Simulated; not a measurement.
# B5H5: results and run times by method

B5H5 has 10 atoms, and is taken here with a charge of −2 and with spin multiplicity 3, which need not be its ground state. A run at the PBE0-D4/def2-TZVPD level (230 basis functions) took 68 s, on 4 threads of an Intel Xeon at 2.5 GHz. Every run below took under five minutes.

Neighbour distances: B–B 1.68 to 1.82 Å, B–H 1.22 to 1.23 Å. Single points, run with an electronic-structure code. Settings: def2-TZVPD (230 functions); unrestricted; no search from other starts. Each run used 4 threads of an Intel Xeon at 2.5 GHz.

| Method | Energy (hartree) | Wall time | Notes |
| --- | --- | --- | --- |
| PBE-D4 | −126.92665 | 38 s | started from an earlier run |
| r²SCAN-D4 | −127.04276 | 66 s | started from an earlier run |
| PBE0-D4 | −126.95276 | 68 s |  |

No ratio to PBE-D4 is drawn for r²SCAN-D4 or PBE0-D4, because of different settings or a start from an earlier run. The highest filled level lies above zero in at least one run, where the extra charge is then held only by the finite basis.

The PBE0-D4 run was launched with `dft run in.yaml --threads 4 --pin off --events-out ev --progress --plain --max-ram 3916MiB`.

Times are wall-clock times, each measured once on a shared host, where other jobs can slow it. The times of the program are those of a development build of December 2026. Results belong to these settings; their convergence is not shown here.
